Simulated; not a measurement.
Timings for Na8Ta8HO24: PBEsol and HSE06

The system is a supercell of composition Na8Ta8HO24 with a charge of +1 per cell. A run at the HSE06 level (41 atoms, 1×1×1 shifted k mesh) took 68 s, on 7 threads of an Arm Neoverse V2.

Starting cell: 41 atoms, edges of 7.890 Å, angles of 90°, 11.98 Å³ per atom. Relaxation of the atoms, computed with an electronic-structure code. Further output: populations. Settings: plane waves to 420 eV with PAW; a 1×1×1 shifted k mesh; no spin polarisation; symmetry off. PBEsol took 96 s on 7 threads of an Arm Neoverse V2. Result: gap 3.36 eV.

Cell: 41 atoms, edges of 7.890 Å, angles of 90°, 11.98 Å³ per atom. Its atoms' positions may differ from those above. Single point with forces, populations and analysis of states, run with an electronic-structure code. Settings: plane waves to 420 eV with PAW; a 1×1×1 shifted k mesh; no spin polarisation; symmetry off. HSE06 took 68 s on 7 threads of an Arm Neoverse V2. Result: gap 4.94 eV, largest force 0.813 eV/Å.

The forces show that the atoms are well away from equilibrium.

The HSE06 run was launched with:
    dft run in.yaml --threads 7 --pin off --max-ram 13300MiB --runs-dir r --events-out ev --progress --plain

Each time is the wall time of a single run on a host shared with other jobs, which makes it rough. The program was a development build of December 2026, and later builds may differ in speed. Gaps lie between the cell's highest filled and lowest empty level on the k mesh. The 1×1×1 mesh is coarse, and a denser one would cost more. The results hold for the settings shown, and need not be converged.
